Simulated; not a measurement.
# CH3B2ClF at 2 levels of theory: results, times and hardware

CH3B2ClF (SMILES FBC[B+]Cl) has 8 atoms, and is taken here with a charge of +1 and with spin multiplicity 3, which need not be its ground state. A run at the PBE0/def2-TZVPD level (224 basis functions) needed 3.8 min, on 1 thread of an AMD EPYC (Zen 3).

Neighbour distances include: B–Cl 1.62 Å, B–F 1.31 Å, B–C 1.48 to 1.63 Å, C–H 1.10 to 1.11 Å. Single point, run with an electronic-structure code. Settings: def2-TZVPD (224 functions); unrestricted. PBE0 took 3.8 min on 1 thread of an AMD EPYC (Zen 3). Result: energy −648.94568 hartree.

Another geometry was used too. Neighbour distances include: B–Cl 1.55 Å, B–F 1.29 Å, B–C 1.49 to 1.64 Å, C–H 1.09 to 1.10 Å. Single point, run with an electronic-structure code. Settings: def2-SVP (89 functions); unrestricted; no search from other starts. r²SCAN-D4 took 16 s on 1 thread of an AMD EPYC (Zen 3). Result: energy −648.80931 hartree.

The PBE0/def2-TZVPD run was launched with `dft run input.yaml --threads 1 --pin off --max-ram 2610MiB --events-out events.jsonl --progress --plain --runs-dir runs`.

Times are wall-clock times, each measured once on a shared host, where other jobs can slow it. The program was a development build of December 2026, and later builds may differ in speed. Unless noted, its times include a search for a lower state from other starts. The results hold for the settings shown, and need not be converged.
